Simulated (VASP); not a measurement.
# Timings for WH3Cl4: PBE and r²SCAN

The system is a crystal of composition WH3Cl4. A run at the r²SCAN level (8 atoms, 6×6×6 k mesh) finished in 12 min in VASP, with 1 MPI rank on an AMD EPYC (Zen 5).

Cell: 8 atoms, space group R3, edges of 6.148 Å, angles of 105.5°, 25.13 Å³ per atom. Single points with forces and stress, run with VASP 6.6.1. Settings: a 6×6×6 k mesh; no spin polarisation.
- PBE (plane waves to 520 eV with PAW (Cl, H, W_sv)): 1.9 min with 1 MPI rank on an Intel Xeon 6975P-C (Granite Rapids); no gap, pressure 0.0 GPa, largest force 0.015 eV/Å
- r²SCAN (plane waves to 550 eV with PAW (Cl, H, W_sv)): 12 min with 1 MPI rank on an AMD EPYC (Zen 5); no gap, pressure −0.9 GPa, largest force 0.196 eV/Å

No ratio is drawn from the two times, since the runs differ in hardware and settings. The time of r²SCAN includes a first step with PBE, which took 3.2 min.

Each step of the r²SCAN run was launched with `mpirun -np 1 vasp_std > vasp.out`.

Each time is the wall time of a single run on a shared host, where other jobs can slow it. Results belong to these settings; their convergence is not shown here.
